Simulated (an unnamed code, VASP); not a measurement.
# How long does HSE06 take for K?

The system is a periodic cell of composition K. A run at the HSE06 level (1 atom, 1×1×1 k mesh) finished in 9.7 s in the unnamed code, on 4 threads of an Arm Neoverse V1.

Cell: 1 atom, edges of 14.000, 14.400 and 14.800 Å, angles of 90°. Single points, computed with the unnamed code. Settings: a 1×1×1 k mesh; spin-polarised; symmetry off. Each one ran with 4 threads of an Arm Neoverse V1.

| Method | Basis | Gap (eV) | Net moment (μB) | Wall time |
| --- | --- | --- | --- | --- |
| PBE | PAW (another set), 420 eV | 1.02 | 1.00 | 10 s |
| r²SCAN | PAW (another set), 500 eV | 1.08 | 1.00 | 9.2 min |
| HSE06 | PAW (another set), 420 eV | 1.39 | 1.00 | 9.7 s |
| PBE0 | PAW (another set), 420 eV | 1.98 | 1.00 | 9.2 s |

No ratio to PBE is drawn for r²SCAN, HSE06 or PBE0, because of different settings or searches for a lower state. From PBE to HSE06 the gap goes from 1.02 to 1.39 eV.

The cell is the same as above. Single points with populations, computed with VASP 6.6.1. Settings: a 1×1×1 k mesh; spin-polarised; symmetry off.

| Method | Basis | Gap (eV) | Net moment (μB) | Hardware | Notes |
| --- | --- | --- | --- | --- | --- |
| PBE | PAW (K_sv), 400 eV | 1.02 | 1.00 | 1 MPI rank, AMD EPYC (Zen 5) |  |
| r²SCAN | PAW (K_sv), 440 eV | 1.11 | 1.00 | 1 MPI rank, AMD EPYC (Zen 3) | also fields on a grid |
| PBE0 | PAW (K_sv), 400 eV | 1.99 | 1.00 | 1 MPI rank, AMD EPYC (Zen 5) |  |

The gap is 0.97 eV wider with PBE0 than with PBE.

The HSE06 run was launched with `dft run input.yaml --threads 4 --pin off --max-ram 10240MiB --backend cpu --events-out ev --progress --plain --runs-dir out`.

Times are wall-clock times, each measured once on a host shared with other jobs, which makes it rough. The unnamed code was a development build of December 2026, and later builds may differ in speed. With spin, its times can include a search for a lower state. Gaps lie between the cell's highest filled and lowest empty level on the k mesh. Results belong to these settings; their convergence is not shown here.
